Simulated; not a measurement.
# C2HS at 2 levels of theory: results, times and hardware

C2HS (SMILES [C+]#CS) has 4 atoms, and is taken here with a charge of +1 and with spin multiplicity 1. A run at the r²SCAN-D4/def2-SVP level (51 basis functions) finished in 3.3 s, on 1 thread of an Intel Xeon at 2.5 GHz (Skylake/Cascade Lake).

Neighbour distances: C–S 1.65 Å, C–C 1.23 Å, S–H 1.37 Å. Single points, computed with an electronic-structure code. Hardware for each run: 1 thread of an Intel Xeon at 2.5 GHz (Skylake/Cascade Lake).
- r²SCAN-D4 (def2-SVP, 51 functions; no search from other starts): 3.3 s; energy −474.16718 hartree
- HF (STO-3G, 20 functions): 0.88 s; energy −468.04712 hartree

No cost ratio is given, since the runs differ in settings. A busy host probably lengthened the run of r²SCAN-D4/def2-SVP.

The r²SCAN-D4/def2-SVP run was launched with `dft run input.yaml --threads 1 --pin off --max-ram 2610MiB --events-out events.jsonl --progress --plain --runs-dir runs`.

Times are wall-clock times, each measured once on a shared host, where other jobs can slow it. The program was a development build of December 2026, and later builds may differ in speed. Unless noted, its times include a search for a lower state from other starts. Results belong to these settings; their convergence is not shown here.
